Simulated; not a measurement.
# How long does PBE0 take for CH3Cl3Zr?

CH3Cl3Zr has 8 atoms, and is taken here with a charge of +1 and with spin multiplicity 2. A run at the PBE0-D4/def2-TZVP level (200 basis functions) needed 10 s, on 4 threads of an Arm Neoverse V1, building on an earlier run. Every run below took under a minute.

Neighbour distances: Zr–Cl 2.34 Å, Zr–C 2.18 Å, C–H 1.11 Å. Single points, run with an electronic-structure code. Settings: def2-TZVP (200 functions); unrestricted; no search from other starts; core potential; started from an earlier run. Hardware for each run: 4 threads of an Arm Neoverse V1.

| Method | Energy (hartree) | Wall time |
| --- | --- | --- |
| PBE-D4 | −1466.89844 | 10 s |
| r²SCAN-D4 | −1467.40887 | 17 s |
| PBE0-D4 | −1466.97587 | 10 s |

No ratio to PBE-D4 is drawn for r²SCAN-D4 or PBE0-D4, because of a start from an earlier run.

The PBE0-D4 run was launched with `dft run in.yaml --threads 4 --pin off --events-out ev --progress --plain --max-ram 3916MiB`.

Times are wall-clock times, each measured once on a shared host, where other jobs can slow it. The times of the program are those of a development build of December 2026. The results hold for the settings shown, and need not be converged.
